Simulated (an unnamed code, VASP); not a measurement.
# The cost of calculations on PtTl2Sb2

The system is a crystal of composition PtTl2Sb2. A relaxation of cell and atoms at the r²SCAN+rVV10 level (10 atoms, 6×6×2 k mesh) needed 1.9 min in the unnamed code, on 4 threads of an Arm Neoverse V1.

Starting cell: 10 atoms, space group P4/nmm, edges of 4.015, 4.015 and 16.097 Å, angles of 90°, 25.95 Å³ per atom. Relaxation of cell and atoms, run with the unnamed code. Settings: plane waves to 500 eV with PAW; a 6×6×2 k mesh; no spin polarisation. r²SCAN+rVV10 took 1.9 min on 4 threads of an Arm Neoverse V1. Result: relaxed volume 26.59 Å³/atom, no gap.

The cell is the same as at the start above. Single point with forces and stress, run with VASP 6.6.1. Settings: plane waves to 500 eV with PAW (Pt, Sb, Tl_d); a 6×6×2 k mesh; no spin polarisation; PBEsol, with 1 MPI rank on an AMD EPYC (Zen 5). Result: no gap, pressure −0.1 GPa, largest force 0.013 eV/Å.

The r²SCAN+rVV10 run was launched with `dft run input.yaml --threads 4 --pin off --max-ram 4608MiB --backend cpu --events-out ev --progress --plain --runs-dir out`.

Each time is the wall time of a single run on a shared host, where other jobs can slow it. The unnamed code was a development build of December 2026, and later builds may differ in speed. The results hold for the settings shown, and need not be converged.
